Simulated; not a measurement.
How long does CCSD(T) take for C2H6SSi?

C2H6SSi (SMILES CC[SiH]=S) has 10 atoms, and is taken here as neutral and with spin multiplicity 1. A run at the CCSD(T)/def2-SVP level (94 basis functions) finished in 20 s, on 1 thread of an AMD EPYC (Zen 3).

Neighbour distances include: Si–S 1.96 Å, Si–C 1.88 Å, C–C 1.54 Å, Si–H 1.49 Å. Single points, run with an electronic-structure code. Hardware for each run: 1 thread of an AMD EPYC (Zen 3).

Method   Basis                       Energy (hartree)  Correlation energy (hartree)  HOMO–LUMO gap (eV)  Dipole (D)  Wall time  Notes
PBE0     def2-TZVPD (217 functions)  −767.21502        –                             4.74                4.01        38 s       also forces
MP2      def2-TZVPP (230 functions)  −766.39843        −0.63633                      –                   –           24 s       12 frozen orbitals
CCSD(T)  def2-SVP (94 functions)     −766.01157        −0.57746                      –                   –           20 s       12 frozen orbitals

No ratio to PBE0/def2-TZVPD is drawn for MP2/def2-TZVPP or CCSD(T)/def2-SVP, since the runs differ in settings.

Another geometry was used too. Neighbour distances include: Si–S 1.99 Å, Si–C 1.90 Å, C–C 1.53 Å, Si–H 1.46 Å. Single point, run with an electronic-structure code. Settings: def2-SVP (94 functions); no search from other starts. r²SCAN-D4 took 6.0 s on 1 thread of an AMD EPYC (Zen 3). Result: energy −767.14411 hartree.

The CCSD(T)/def2-SVP run was launched with:
    dft run input.yaml --threads 1 --pin off --max-ram 2610MiB --events-out events.jsonl --progress --plain --runs-dir runs

Times are wall-clock times, each measured once on a shared host, where other jobs can slow it. The times of the program are those of a development build of December 2026. Unless noted, its times include a search for a lower state from other starts. The results hold for the settings shown, and need not be converged.
